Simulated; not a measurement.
# How long does CCSD(T) take for C3H7FGe?

C3H7FGe (SMILES CC[CH2][Ge][F]) has 12 atoms, and is taken here as neutral and with spin multiplicity 1. A run at the CCSD(T)/def2-SVP level (123 basis functions) needed 42 s, on 2 threads of an Intel Xeon at 2.5 GHz (Skylake/Cascade Lake). Every run below took under a minute.

Neighbour distances: Ge–F 1.79 Å, Ge–C 2.02 Å, C–C 1.53 Å, C–H 1.11 to 1.12 Å. Single points, run with an electronic-structure code. Each run used 2 threads of an Intel Xeon at 2.5 GHz (Skylake/Cascade Lake).

| Method | Basis | Energy (hartree) | Correlation energy (hartree) | HOMO–LUMO gap (eV) | Dipole (D) | Wall time | Notes |
| --- | --- | --- | --- | --- | --- | --- | --- |
| PBE0 | def2-SVPD (177 functions) | −2294.48610 | – | 4.26 | 2.55 | 12 s | also forces |
| MP2 | def2-TZVPP (270 functions) | −2293.60246 | −1.01081 | – | – | 23 s | 13 frozen orbitals |
| CCSD(T) | def2-SVP (123 functions) | −2292.96829 | −0.89823 | – | – | 42 s | 13 frozen orbitals |

No ratio to PBE0/def2-SVPD is drawn for MP2/def2-TZVPP or CCSD(T)/def2-SVP, since the runs differ in settings.

Another geometry was used too. Neighbour distances: Ge–F 1.82 Å, Ge–C 2.06 Å, C–C 1.52 to 1.53 Å, C–H 1.09 to 1.10 Å. Single point, computed with an electronic-structure code. Settings: def2-SVP (123 functions); no search from other starts. r²SCAN-D4 took 5.7 s on 2 threads of an Intel Xeon at 2.5 GHz (Skylake/Cascade Lake). Result: energy −2294.84255 hartree.

The CCSD(T)/def2-SVP run was launched with `dft run input.yaml --threads 2 --pin off --max-ram 4350MiB --events-out events.jsonl --progress --plain --runs-dir runs`.

Times are wall-clock times, each measured once on a shared host, where other jobs can slow it. The program was a development build of December 2026, and later builds may differ in speed. Unless noted, its times include a search for a lower state from other starts. The results hold for the settings shown, and need not be converged.
